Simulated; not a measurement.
# What PBE and CCSD(T) cost for C8H17CuOS

C8H17CuOS has 28 atoms, and is taken here as neutral and with spin multiplicity 1. A run at the CCSD(T)/def2-SVP level (260 basis functions) took 6.5 s, on one NVIDIA H100 GPU and 2 threads of an AMD EPYC 7R13 (Zen 3), building on an earlier run. Every run below took under ten seconds.

Neighbour distances include: Cu–S 2.16 Å, Cu–O 1.80 Å, C–S 1.86 to 1.88 Å, C–O 1.40 Å. Single points, computed with an electronic-structure code. Settings: no search from other starts. Each one ran with one NVIDIA H100 GPU and 2 threads of an AMD EPYC 7R13 (Zen 3).

| Method | Basis | Energy (hartree) | Correlation energy (hartree) | HOMO–LUMO gap (eV) | Dipole (D) | Wall time | Notes |
| --- | --- | --- | --- | --- | --- | --- | --- |
| PBE-D4 | def2-SVP (260 functions) | −2427.50720 | – | 2.72 | – | 2.3 s | started from an earlier run |
| r²SCAN-D4 | def2-TZVP (463 functions) | −2428.97169 | – | 3.11 | 6.96 | 4.2 s | density fitting; started from an earlier run; also forces |
| HF | STO-3G (89 functions) | −2396.40044 | – | 7.56 | – | 1.5 s |  |
| PBE0-D4 | def2-SVP (260 functions) | −2427.59713 | – | 4.98 | – | 2.3 s | started from an earlier run |
| MP2 | def2-TZVP (463 functions) | −2426.55918 | −2.23393 | – | – | 3.6 s | 23 frozen orbitals; started from an earlier run |
| RPA@PBE | def2-TZVP (463 functions) | −2427.63408 | −3.47035 | – | – | 6.0 s | 23 frozen orbitals; started from an earlier run |
| CCSD(T) | def2-SVP (260 functions) | −2425.48151 | −1.94643 | – | – | 6.5 s | 23 frozen orbitals; started from an earlier run |

No ratio to PBE-D4/def2-SVP is drawn for the higher levels, because of different settings or a start from an earlier run.

The CCSD(T)/def2-SVP run was launched with `dft run in.yaml --threads 2 --pin off --events-out ev --progress --plain --max-ram 22528MiB --backend cuda --devices 0, --max-vram 18GiB`.

Each time is the wall time of a single run on a host shared with other jobs, which makes it rough. Other jobs may have used the GPU too. The times of the program are those of a development build of December 2026. Results belong to these settings; their convergence is not shown here.
